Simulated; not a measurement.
# C6H8N2O3W: results and run times by method

C6H8N2O3W has 20 atoms, and is taken here as neutral and with spin multiplicity 1. A run at the CCSD(T)/def2-SVP level (226 basis functions) took 8.5 s, on one NVIDIA H100 GPU and 2 threads of an AMD EPYC 7R13 (Zen 3), building on an earlier run. Every run below took under ten seconds.

Neighbour distances include: W–O 1.98 Å, W–N 1.84 to 1.85 Å, W–C 2.36 to 2.46 Å, N–O 1.19 Å. Single points, run with an electronic-structure code. Settings: core potential. Each run used one NVIDIA H100 GPU and 2 threads of an AMD EPYC 7R13 (Zen 3).

| Method | Basis | Energy (hartree) | Correlation energy (hartree) | HOMO–LUMO gap (eV) | Dipole (D) | Wall time | Notes |
| --- | --- | --- | --- | --- | --- | --- | --- |
| PBE-D3(BJ) | def2-SVP (226 functions) | −634.74781 | – | – | 3.84 | 4.2 s | also forces |
| r²SCAN-D4 | def2-TZVP (429 functions) | −635.71853 | – | 1.46 | – | 3.7 s | no search from other starts; density fitting; started from an earlier run |
| PBE0-D4 | def2-TZVP (429 functions) | −635.31815 | – | 3.28 | – | 3.1 s | no search from other starts; density fitting; started from an earlier run |
| ωB97M-V | def2-TZVP (429 functions) | −635.64560 | – | 7.53 | – | 4.2 s | no search from other starts; density fitting; started from an earlier run |
| B2PLYP | def2-TZVP (429 functions) | −635.39501 | – | – | – | 3.0 s | 11 frozen orbitals; no search from other starts; density fitting; started from an earlier run |
| MP2 | def2-TZVP (429 functions) | −634.42026 | −2.58681 | – | – | 3.6 s | 11 frozen orbitals; no search from other starts; started from an earlier run |
| RPA@PBE | def2-TZVP (429 functions) | −635.48797 | −3.82234 | – | – | 6.5 s | 11 frozen orbitals; no search from other starts; started from an earlier run |
| CCSD(T) | def2-SVP (226 functions) | −633.37415 | −2.23047 | – | – | 8.5 s | 11 frozen orbitals; no search from other starts; started from an earlier run |

No ratio to PBE-D3(BJ)/def2-SVP is drawn for the higher levels, since the runs differ in settings.

The CCSD(T)/def2-SVP run was launched with `dft run in.yaml --threads 2 --pin off --events-out ev --progress --plain --max-ram 31744MiB --backend cuda --devices 0, --max-vram 18GiB`.

Each time is the wall time of a single run on a host shared with other jobs, which makes it rough. Other jobs may have used the GPU too. The times of the program are those of a development build of December 2026. Unless noted, its times include a search for a lower state from other starts. The results hold for the settings shown, and need not be converged.
